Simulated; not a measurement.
# Timings for Si3H5: r²SCAN, PBE0 and more

Si3H5 has 8 atoms, and is taken here with a charge of +1 and with spin multiplicity 1. A geometry optimisation at the PBE0-D4/def2-TZVP level (141 basis functions) needed 20 s, on 2 threads of an Arm Neoverse V1.

Neighbour distances: Si–Si 2.36 to 2.39 Å, Si–H 1.46 to 1.48 Å. Single points, computed with an electronic-structure code. Each run used 1 thread of an Intel Xeon 6975P-C (Granite Rapids).
- r²SCAN-D4 (def2-SVP, 79 functions; no search from other starts): 1.1 s; energy −870.73965 hartree, HOMO–LUMO gap 1.77 eV
- HF (STO-3G, 32 functions): 0.10 s; energy −859.49690 hartree

No cost ratio is given, since the runs differ in settings.

Neighbour distances at the start: Si–Si 2.30 Å, Si–H 1.49 to 1.69 Å. Geometry optimisation, computed with an electronic-structure code. Settings: def2-TZVP (141 functions). PBE0-D4 took 20 s on 2 threads of an Arm Neoverse V1. Result: energy −870.78870 hartree.

The PBE0-D4/def2-TZVP run was launched with `dft run in.yaml --threads 2 --pin off --events-out ev --progress --plain --max-ram 4352MiB`.

Times are wall-clock times, each measured once on a shared host, where other jobs can slow it. The times of the program are those of a development build of December 2026. Unless noted, its times include a search for a lower state from other starts. Results belong to these settings; their convergence is not shown here.
